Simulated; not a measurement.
# Timings for C2H5BO3: PBE, CCSD(T) and more

C2H5BO3 (SMILES C=C(O)B(O)O) has 11 atoms, and is taken here as neutral and with spin multiplicity 1. A run at the CCSD(T)/def2-TZVPP level (256 basis functions) needed 2.7 min, on 4 threads of an Arm Neoverse V2. Every run below took under five minutes.

Neighbour distances include: C–O 1.37 Å, B–O 1.36 Å, C–C 1.33 Å, B–C 1.57 Å. Single points, run with an electronic-structure code. Each one ran with 4 threads of an Arm Neoverse V2.

| Method | Basis | Energy (hartree) | Correlation energy (hartree) | HOMO–LUMO gap (eV) | Dipole (D) | Wall time | Notes |
| --- | --- | --- | --- | --- | --- | --- | --- |
| PBE-D4 | def2-TZVPP (256 functions) | −329.61095 | – | 4.40 | 1.32 | 2.0 s | also forces |
| r²SCAN-D4 | def2-TZVPP (256 functions) | −329.81423 | – | 4.83 | 1.34 | 3.6 s | also forces |
| B3LYP-D4 | def2-TZVPP (256 functions) | −330.00582 | – | 6.12 | 1.35 | 3.1 s | also forces |
| PBE0-D4 | def2-TZVPP (256 functions) | −329.62064 | – | 6.57 | – | 2.0 s |  |
| ωB97X-V | def2-TZVPP (256 functions) | −329.87714 | – | 11.14 | – | 6.0 s |  |
| B2PLYP | def2-TZVPP (256 functions) | −329.74799 | – | – | – | 4.3 s | 6 frozen orbitals |
| MP2 | def2-QZVPP (492 functions) | −329.39675 | −1.21544 | – | – | 18 s | 6 frozen orbitals |
| CCSD(T) | def2-TZVPP (256 functions) | −329.36481 | −1.19871 | – | – | 2.7 min | 6 frozen orbitals |

On like hardware and at like settings, r²SCAN-D4/def2-TZVPP took about 1.8 times as long as PBE-D4/def2-TZVPP, and B3LYP-D4/def2-TZVPP about 1.6 times. No ratio to PBE-D4/def2-TZVPP is drawn for the other higher levels, since the runs differ in settings.

The CCSD(T)/def2-TZVPP run was launched with `dft run in.yaml --threads 4 --pin off --events-out ev --progress --plain --max-ram 10444MiB`.

Times are wall-clock times, each measured once on a shared host, where other jobs can slow it. The times of the program are those of a development build of December 2026. Unless noted, its times include a search for a lower state from other starts. Results belong to these settings; their convergence is not shown here.
